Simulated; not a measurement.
# How long does PBE0 take for C3H5CuN2S?

C3H5CuN2S has 12 atoms, and is taken here with a charge of −1 and with spin multiplicity 2. A run at the PBE0-D4/def2-TZVPD level (324 basis functions) finished in 1.8 min, on 4 threads of an Arm Neoverse V2. Every run below took under five minutes.

Neighbour distances include: Cu–S 2.14 Å, Cu–C 1.86 Å, C–N 1.37 to 1.38 Å, C–C 1.36 Å. Single points, run with an electronic-structure code. Settings: def2-TZVPD (324 functions); unrestricted; no search from other starts. Hardware for each run: 4 threads of an Arm Neoverse V2.

| Method | Energy (hartree) | Wall time | Notes |
| --- | --- | --- | --- |
| PBE-D4 | −2265.02468 | 17 s | started from an earlier run |
| PBE0-D4 | −2265.04679 | 1.8 min |  |

No cost ratio is given, since the runs differ in settings. The highest filled level lies above zero in at least one run, where the extra charge is then held only by the finite basis.

The starting geometry is the same as above. Geometry optimisation, computed with an electronic-structure code. Settings: def2-SVPD (201 functions); unrestricted; no search from other starts. r²SCAN-D4 took 64 s on 4 threads of an Arm Neoverse V2. Result: energy −2264.91701 hartree.

The highest filled level lies above zero in at least one run, where the extra charge is then held only by the finite basis.

The PBE0-D4/def2-TZVPD run was launched with `dft run in.yaml --threads 4 --pin off --events-out ev --progress --plain --max-ram 4787MiB`.

Times are wall-clock times, each measured once on a host shared with other jobs, which makes it rough. The times of the program are those of a development build of December 2026. Results belong to these settings; their convergence is not shown here.
